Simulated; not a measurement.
# C3H6F2Si: results and run times by method

C3H6F2Si (SMILES C=CC[SiH](F)F) has 12 atoms, and is taken here as neutral and with spin multiplicity 1. A run at the CCSD(T)/def2-TZVPP level (281 basis functions) took 9.8 min, on 4 threads of an Arm Neoverse N1. Every run below took under ten minutes.

Neighbour distances include: Si–F 1.59 Å, Si–C 1.86 Å, C–C 1.33 to 1.49 Å, Si–H 1.48 Å. Single points, run with an electronic-structure code. Each one ran with 4 threads of an Arm Neoverse N1.

| Method | Basis | Energy (hartree) | Correlation energy (hartree) | HOMO–LUMO gap (eV) | Dipole (D) | Wall time | Notes |
| --- | --- | --- | --- | --- | --- | --- | --- |
| LDA | def2-TZVPP (281 functions) | −603.83513 | – | 5.15 | – | 2.5 s |  |
| BLYP-D4 | def2-TZVPP (281 functions) | −607.31702 | – | 5.22 | – | 4.5 s |  |
| B97M-V | def2-TZVPP (281 functions) | −607.23561 | – | 5.72 | – | 18 s |  |
| r²SCAN-D4 | def2-TZVPP (281 functions) | −607.19881 | – | 5.67 | 1.73 | 10 s | also forces |
| HSE06-D4 | def2-TZVPP (281 functions) | −606.90098 | – | 6.56 | – | 6.5 s |  |
| PBE0-D4 | def2-TZVPP (281 functions) | −606.92328 | – | 7.35 | – | 6.0 s |  |
| ωB97X-V | def2-TZVPP (281 functions) | −607.22926 | – | 11.88 | – | 16 s |  |
| B2PLYP | def2-TZVPP (281 functions) | −607.04586 | – | – | – | 12 s | 10 frozen orbitals |
| MP2 | def2-QZVPP (535 functions) | −606.41200 | −1.20080 | – | – | 53 s | 10 frozen orbitals |
| RPA@PBE | def2-TZVPP (281 functions) | −606.88747 | −1.77014 | – | – | 12 s | 10 frozen orbitals |
| CCSD(T) | def2-TZVPP (281 functions) | −606.37589 | −1.18915 | – | – | 9.8 min | 10 frozen orbitals |

With matching settings and hardware, B2PLYP/def2-TZVPP took about 4.8 times as long as LDA/def2-TZVPP, RPA@PBE/def2-TZVPP about 4.6 times and CCSD(T)/def2-TZVPP about 230 times. No ratio to LDA/def2-TZVPP is drawn for r²SCAN-D4/def2-TZVPP or MP2/def2-QZVPP, since the runs differ in settings.

The CCSD(T)/def2-TZVPP run was launched with `dft run in.yaml --threads 4 --pin off --events-out ev --progress --plain --max-ram 10444MiB`.

Each time is the wall time of a single run on a shared host, where other jobs can slow it. The times of the program are those of a development build of December 2026. Unless noted, its times include a search for a lower state from other starts. The results hold for the settings shown, and need not be converged.
